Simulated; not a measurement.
# The cost of calculations on C7H4O

C7H4O (SMILES C#CC(=C)C#CC=O) has 12 atoms, and is taken here as neutral and with spin multiplicity 1. A run at the r²SCAN-D4/def2-SVP level (132 basis functions) took 1.5 s, on 4 threads of an Arm Neoverse V1. Every run below took under ten seconds.

Neighbour distances: C–O 1.20 Å, C–C 1.20 to 1.42 Å, C–H 1.05 to 1.11 Å. Single points, run with an electronic-structure code. Each run used 4 threads of an Arm Neoverse V1.

| Method | Basis | Energy (hartree) | Wall time | Notes |
| --- | --- | --- | --- | --- |
| r²SCAN-D4 | def2-SVP (132 functions) | −343.73673 | 1.5 s | no search from other starts |
| HF | STO-3G (44 functions) | −337.75294 | 0.16 s |  |

No ratio is drawn from the two times, since the runs differ in settings.

The r²SCAN-D4/def2-SVP run was launched with `dft run input.yaml --threads 4 --pin off --max-ram 7830MiB --events-out events.jsonl --progress --plain --runs-dir runs`.

Times are wall-clock times, each measured once on a shared host, where other jobs can slow it. The times of the program are those of a development build of December 2026. Unless noted, its times include a search for a lower state from other starts. The results hold for the settings shown, and need not be converged.
